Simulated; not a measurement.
# What HF and r²SCAN cost for C2HOSe

C2HOSe (SMILES C#CO[Se]) has 5 atoms, and is taken here as neutral and with spin multiplicity 2. A run at the r²SCAN-D4/def2-SVP level (79 basis functions) needed 4.2 s, on 1 thread of an Arm Neoverse V1.

Neighbour distances: Se–O 1.85 Å, C–O 1.27 Å, C–C 1.21 Å, C–H 1.05 Å. Single points, computed with an electronic-structure code. Settings: unrestricted. Each one ran with 1 thread of an Arm Neoverse V1.

| Method | Basis | Energy (hartree) | Wall time | Notes |
| --- | --- | --- | --- | --- |
| r²SCAN-D4 | def2-SVP (79 functions) | −2552.94479 | 4.2 s | no search from other starts |
| HF | STO-3G (34 functions) | −2522.63548 | 2.0 s |  |

No cost ratio is given, since the runs differ in settings.

The r²SCAN-D4/def2-SVP run was launched with `dft run input.yaml --threads 1 --pin off --max-ram 2610MiB --events-out events.jsonl --progress --plain --runs-dir runs`.

Each time is the wall time of a single run on a shared host, where other jobs can slow it. The times of the program are those of a development build of December 2026. Unless noted, its times include a search for a lower state from other starts. The results hold for the settings shown, and need not be converged.
